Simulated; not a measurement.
# What r²SCAN and CCSD(T) cost for C3H10OSi3

C3H10OSi3 (SMILES C=C[SiH2][SiH]([SiH3])C=O) has 17 atoms, and is taken here as neutral and with spin multiplicity 1. A run at the CCSD(T)/def2-SVP level (160 basis functions) finished in 95 s, on 2 threads of an Intel Xeon at 2.5 GHz (Skylake/Cascade Lake).

Neighbour distances include: Si–Si 2.36 Å, Si–C 1.88 to 1.95 Å, C–O 1.21 Å, C–C 1.34 Å. Single points, computed with an electronic-structure code. Each one ran with 2 threads of an Intel Xeon at 2.5 GHz (Skylake/Cascade Lake).
- MP2 (def2-TZVPP, 390 functions; 19 frozen orbitals): 55 s; energy −1062.22666 hartree, correlation energy −1.07816 hartree
- CCSD(T) (def2-SVP, 160 functions; 19 frozen orbitals): 95 s; energy −1061.61353 hartree, correlation energy −0.99452 hartree

No ratio is drawn from the two times, since the runs differ in settings.

Another geometry was used too. Neighbour distances include: Si–Si 2.33 to 2.34 Å, Si–C 1.88 to 1.91 Å, C–O 1.21 Å, C–C 1.32 Å. Single point, computed with an electronic-structure code. Settings: def2-SVP (160 functions); no search from other starts. r²SCAN-D4 took 6.6 s on 2 threads of an Intel Xeon at 2.5 GHz (Skylake/Cascade Lake). Result: energy −1063.36976 hartree, HOMO–LUMO gap 3.16 eV.

The CCSD(T)/def2-SVP run was launched with `dft run input.yaml --threads 2 --pin off --max-ram 5220MiB --events-out events.jsonl --progress --plain --runs-dir runs`.

Each time is the wall time of a single run on a shared host, where other jobs can slow it. The times of the program are those of a development build of December 2026. Unless noted, its times include a search for a lower state from other starts. Results belong to these settings; their convergence is not shown here.
